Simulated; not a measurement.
# HfRu2Ge at 2 levels of theory: results, times and hardware

The system is a crystal of composition HfRu2Ge. A relaxation of cell and atoms at the r²SCAN level (4 atoms, 12×12×12 k mesh) needed 86 s, on 1 thread of an Intel Xeon Platinum 8375C (Ice Lake).

Starting cell: 4 atoms, space group Fm-3m, edges of 4.430 Å, angles of 60°, 15.37 Å³ per atom. Relaxations of cell and atoms, run with an electronic-structure code. Settings: a 12×12×12 k mesh; no spin polarisation.
- PBE (plane waves to 420 eV with PAW): 42 s on 1 thread of an Arm Neoverse V2; relaxed volume 15.34 Å³/atom, no gap
- r²SCAN (plane waves to 500 eV with PAW): 86 s on 1 thread of an Intel Xeon Platinum 8375C (Ice Lake); relaxed volume 15.01 Å³/atom, no gap

No ratio is drawn from the two times, since the runs differ in hardware and settings.

The r²SCAN run was launched with `dft run input.yaml --threads 1 --pin off --max-ram 2560MiB --backend cpu --events-out ev --progress --plain --runs-dir out`.

Times are wall-clock times, each measured once on a shared host, where other jobs can slow it. The program was a development build of December 2026, and later builds may differ in speed. The results hold for the settings shown, and need not be converged.
